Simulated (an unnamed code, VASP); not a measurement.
# What PBE and HSE06 cost for KGdS2

The system is a crystal of composition KGdS2. A run at the HSE06 level (4 atoms, 2×2×2 k mesh) took 38 min in VASP, with 1 MPI rank on an AMD EPYC 7R13 (Zen 3).

Starting cell: 4 atoms, space group R-3m, edges of 7.698 Å, angles of 30.8°, 26.54 Å³ per atom. Relaxation of cell and atoms, computed with the unnamed code. Further output: populations. Settings: plane waves to 420 eV with PAW; a 12×12×12 k mesh; spin-polarised; PBE. Result: relaxed volume 26.84 Å³/atom, gap 1.74 eV, net moment 7.00 μB.

Another cell: 4 atoms, space group R-3m, edges of 7.608 Å, angles of 30.8°, 25.61 Å³ per atom. Single point with forces, stress and populations, run with VASP 6.6.1. Settings: plane waves to 520 eV with PAW (Gd, K_sv, S); a 2×2×2 k mesh; spin-polarised. HSE06 took 38 min with 1 MPI rank on an AMD EPYC 7R13 (Zen 3). Result: gap 2.72 eV, pressure 0.7 GPa, largest force 1.333 eV/Å, net moment 7.00 μB.

The forces show that the atoms are well away from equilibrium. The time of HSE06 includes a first step with PBE, which took 4.4 min. A busy host probably lengthened the run of HSE06.

Each step of the HSE06 run was launched with `mpirun -np 1 vasp_std > vasp.out`.

Each time is the wall time of a single run on a shared host, where other jobs can slow it. Gaps are read on the k mesh, which can miss the band edges. The 2×2×2 mesh is coarse, and a denser one would cost more. Results belong to these settings; their convergence is not shown here.
